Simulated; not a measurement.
# The cost of calculations on C6H6SSe

C6H6SSe (SMILES C=C1[Se]CC(=S)C1=C) has 14 atoms, and is taken here as neutral and with spin multiplicity 1. A run at the r²SCAN-D4/def2-SVP level (164 basis functions) finished in 2.3 s, on 4 threads of an Arm Neoverse V2. Every run below took under ten seconds.

Neighbour distances: C–Se 1.92 to 1.97 Å, C–S 1.63 Å, C–C 1.33 to 1.49 Å, C–H 1.07 to 1.09 Å. Single points, computed with an electronic-structure code. Each one ran with 4 threads of an Arm Neoverse V2.

| Method | Basis | Energy (hartree) | Wall time | Notes |
| --- | --- | --- | --- | --- |
| r²SCAN-D4 | def2-SVP (164 functions) | −3031.18253 | 2.3 s | no search from other starts |
| HF | STO-3G (63 functions) | −2994.56291 | 0.32 s |  |

No cost ratio is given, since the runs differ in settings.

The r²SCAN-D4/def2-SVP run was launched with `dft run input.yaml --threads 4 --pin off --max-ram 7830MiB --events-out events.jsonl --progress --plain --runs-dir runs`.

Each time is the wall time of a single run on a host shared with other jobs, which makes it rough. The times of the program are those of a development build of December 2026. Unless noted, its times include a search for a lower state from other starts. The results hold for the settings shown, and need not be converged.
